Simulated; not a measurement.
# CH5PZn: results and run times by method

CH5PZn has 8 atoms, and is taken here with a charge of +1 and with spin multiplicity 2. A run at the PBE0/STO-3G level (37 basis functions) needed 10 s, on 2 threads of an Arm Neoverse V1.

Neighbour distances: Zn–P 2.29 Å, Zn–C 1.95 Å, P–H 1.42 Å, C–H 1.09 Å. Single point with forces, computed with an electronic-structure code. Settings: def2-TZVPD (176 functions); restricted open-shell. PBEsol took 8.5 s on 2 threads of an Arm Neoverse V1. Result: energy −2158.92556 hartree.

Another geometry was used too. Neighbour distances: Zn–P 2.20 Å, Zn–C 1.87 Å, P–H 1.37 Å, C–H 1.05 Å. The geometry need not be a minimum. Single point, computed with an electronic-structure code. Settings: STO-3G (37 functions); unrestricted. PBE0 took 10 s on 2 threads of an Arm Neoverse V1. Result: energy −2136.24900 hartree.

The PBE0/STO-3G run was launched with `dft run in.yaml --threads 2 --pin off --events-out ev --progress --plain --max-ram 4352MiB`.

Times are wall-clock times, each measured once on a shared host, where other jobs can slow it. The program was a development build of December 2026, and later builds may differ in speed. Unless noted, its times include a search for a lower state from other starts. Results belong to these settings; their convergence is not shown here.
